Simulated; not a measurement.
# The cost of calculations on C5H8ClO2

C5H8ClO2 (SMILES C[C+]1OCC(CCl)O1) has 16 atoms, and is taken here with a charge of +1 and with spin multiplicity 1. A run at the CCSD(T)/def2-SVP level (156 basis functions) took 60 s, on 4 threads of an Arm Neoverse V1. Every run below took under five minutes.

Neighbour distances: C–Cl 1.78 Å, C–O 1.28 to 1.46 Å, C–C 1.46 to 1.54 Å, C–H 1.10 Å. Single points, computed with an electronic-structure code. Each one ran with 4 threads of an Arm Neoverse V1.

| Method | Basis | Energy (hartree) | Correlation energy (hartree) | Wall time | Notes |
| --- | --- | --- | --- | --- | --- |
| MP2 | def2-TZVPP (371 functions) | −804.59771 | −1.45450 | 17 s | 12 frozen orbitals |
| CCSD(T) | def2-SVP (156 functions) | −803.85098 | −1.26545 | 60 s | 12 frozen orbitals |

No ratio is drawn from the two times, since the runs differ in settings.

Another geometry was used too. Neighbour distances: C–Cl 1.79 Å, C–O 1.28 to 1.45 Å, C–C 1.46 to 1.55 Å, C–H 1.09 Å. Single point, computed with an electronic-structure code. Settings: def2-SVP (156 functions); no search from other starts. r²SCAN-D4 took 2.7 s on 4 threads of an Arm Neoverse V1. Result: energy −805.11269 hartree.

The CCSD(T)/def2-SVP run was launched with `dft run input.yaml --threads 4 --pin off --max-ram 7830MiB --events-out events.jsonl --progress --plain --runs-dir runs`.

Each time is the wall time of a single run on a shared host, where other jobs can slow it. The program was a development build of December 2026, and later builds may differ in speed. Unless noted, its times include a search for a lower state from other starts. The results hold for the settings shown, and need not be converged.
